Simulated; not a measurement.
The cost of calculations on C5H8Se

C5H8Se (SMILES CC1C=CC[Se]1) has 14 atoms, and is taken here as neutral and with spin multiplicity 1. A run at the CCSD(T)/def2-SVP level (142 basis functions) took 29 s, on 4 threads of an Arm Neoverse V2. Every run below took under a minute.

Neighbour distances: C–Se 1.96 to 1.98 Å, C–C 1.33 to 1.52 Å, C–H 1.10 Å. Single points, run with an electronic-structure code. Each run used 4 threads of an Arm Neoverse V2.

Method   Basis                       Energy (hartree)  Correlation energy (hartree)  Wall time  Notes
MP2      def2-TZVPP (315 functions)  −2594.99888       −1.10775                      8.7 s      14 frozen orbitals
CCSD(T)  def2-SVP (142 functions)    −2594.38713       −1.00737                      29 s       14 frozen orbitals

No cost ratio is given, since the runs differ in settings.

Another geometry was used too. Neighbour distances: C–Se 1.98 to 2.00 Å, C–C 1.32 to 1.52 Å, C–H 1.08 to 1.10 Å. Single point, run with an electronic-structure code. Settings: def2-SVP (142 functions); no search from other starts. r²SCAN-D4 took 2.0 s on 4 threads of an Arm Neoverse V2. Result: energy −2596.31961 hartree.

The CCSD(T)/def2-SVP run was launched with:
    dft run input.yaml --threads 4 --pin off --max-ram 7830MiB --events-out events.jsonl --progress --plain --runs-dir runs

Times are wall-clock times, each measured once on a host shared with other jobs, which makes it rough. The times of the program are those of a development build of December 2026. Unless noted, its times include a search for a lower state from other starts. Results belong to these settings; their convergence is not shown here.
